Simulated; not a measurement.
# Si2NHClF: results and run times by method

Si2NHClF (SMILES N#[Si][SiH](F)Cl) has 6 atoms, and is taken here as neutral and with spin multiplicity 1. A run at the r²SCAN-D4/def2-SVP level (87 basis functions) finished in 1.2 s, on 1 thread of an Intel Xeon 6975P-C (Granite Rapids). Every run below took under ten seconds.

Neighbour distances include: Si–Cl 2.04 Å, Si–Si 2.29 Å, Si–F 1.62 Å, Si–N 1.56 Å. Single points, run with an electronic-structure code. Each run used 1 thread of an Intel Xeon 6975P-C (Granite Rapids).
- r²SCAN-D4 (def2-SVP, 87 functions; no search from other starts): 1.2 s; energy −1193.77124 hartree, HOMO–LUMO gap 3.60 eV
- HF (STO-3G, 38 functions): 0.22 s; energy −1178.06239 hartree

No ratio is drawn from the two times, since the runs differ in settings.

The r²SCAN-D4/def2-SVP run was launched with `dft run input.yaml --threads 1 --pin off --max-ram 2610MiB --events-out events.jsonl --progress --plain --runs-dir runs`.

Each time is the wall time of a single run on a host shared with other jobs, which makes it rough. The program was a development build of December 2026, and later builds may differ in speed. Unless noted, its times include a search for a lower state from other starts. The results hold for the settings shown, and need not be converged.
